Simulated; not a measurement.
# C4H3IS: results and run times by method

C4H3IS (SMILES Ic1cccs1) has 9 atoms, and is taken here as neutral and with spin multiplicity 1. A run at the CCSD(T)/def2-TZVPP level (258 basis functions) needed 3.1 min, on 4 threads of an Intel Xeon at 2.8 GHz. Every run below took under five minutes.

Neighbour distances: C–I 2.06 Å, C–S 1.71 Å, C–C 1.36 to 1.42 Å, C–H 1.08 Å. Single points, computed with an electronic-structure code. Settings: core potential. Hardware for each run: 4 threads of an Intel Xeon at 2.8 GHz.

| Method | Basis | Energy (hartree) | Correlation energy (hartree) | HOMO–LUMO gap (eV) | Dipole (D) | Wall time | Notes |
| --- | --- | --- | --- | --- | --- | --- | --- |
| LDA | def2-TZVPP (258 functions) | −846.99473 | – | 3.78 | – | 1.7 s |  |
| BLYP-D4 | def2-TZVPP (258 functions) | −850.08883 | – | 3.72 | – | 2.6 s |  |
| B97M-V | def2-TZVPP (258 functions) | −850.07792 | – | 4.24 | – | 9.0 s |  |
| r²SCAN-D4 | def2-TZVPP (258 functions) | −850.18765 | – | 4.18 | 1.38 | 6.0 s | also forces |
| HF | def2-TZVPD (280 functions) | −847.44858 | – | – | – | 4.3 s |  |
| HSE06-D4 | def2-TZVPP (258 functions) | −849.86689 | – | 4.95 | – | 3.9 s |  |
| LC-ωPBE | def2-TZVPP (258 functions) | −849.98392 | – | 10.44 | – | 3.0 s |  |
| PBE0-D4 | def2-TZVPP (258 functions) | −849.88476 | – | 5.72 | – | 3.5 s |  |
| B2PLYP | def2-TZVPP (258 functions) | −849.75548 | – | – | – | 7.0 s | 13 frozen orbitals |
| MP2 | def2-QZVPP (470 functions) | −849.00106 | −1.53319 | – | – | 25 s | 13 frozen orbitals |
| RPA@PBE | def2-TZVPP (258 functions) | −849.27279 | −1.88328 | – | – | 8.0 s | 13 frozen orbitals |
| CCSD(T) | def2-TZVPP (258 functions) | −848.79921 | −1.35025 | – | – | 3.1 min | 13 frozen orbitals |

At the same numerical settings on the same kind of machine, B2PLYP/def2-TZVPP took about 4.1 times as long as LDA/def2-TZVPP, RPA@PBE/def2-TZVPP about 4.7 times and CCSD(T)/def2-TZVPP about 110 times. No ratio to LDA/def2-TZVPP is drawn for r²SCAN-D4/def2-TZVPP or MP2/def2-QZVPP, since the runs differ in settings.

The CCSD(T)/def2-TZVPP run was launched with `dft run in.yaml --threads 4 --pin off --events-out ev --progress --plain --max-ram 10444MiB`.

Each time is the wall time of a single run on a shared host, where other jobs can slow it. The times of the program are those of a development build of December 2026. Unless noted, its times include a search for a lower state from other starts. The results hold for the settings shown, and need not be converged.
